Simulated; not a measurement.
# What PBE and PBE0 cost for MoH2O4

MoH2O4 has 7 atoms, and is taken here with a charge of +1 and with spin multiplicity 2. A run at the PBE0-D4/def2-TZVP level (176 basis functions) needed 8.0 s, on 2 threads of an Arm Neoverse V1, building on an earlier run. Every run below took under a minute.

Neighbour distances: Mo–O 1.68 to 1.94 Å, O–O 1.43 Å, Mo–H 1.69 Å, O–H 0.98 Å. Single points, computed with an electronic-structure code. Settings: def2-TZVP (176 functions); unrestricted; no search from other starts; core potential; started from an earlier run. Each run used 2 threads of an Arm Neoverse V1.
- PBE-D4: 6.0 s; energy −369.87495 hartree
- r²SCAN-D4: 12 s; energy −370.02135 hartree
- PBE0-D4: 8.0 s; energy −369.76575 hartree

No ratio to PBE-D4 is drawn for r²SCAN-D4 or PBE0-D4, because of a start from an earlier run.

The PBE0-D4 run was launched with `dft run in.yaml --threads 2 --pin off --events-out ev --progress --plain --max-ram 4352MiB`.

Each time is the wall time of a single run on a host shared with other jobs, which makes it rough. The times of the program are those of a development build of December 2026. Results belong to these settings; their convergence is not shown here.
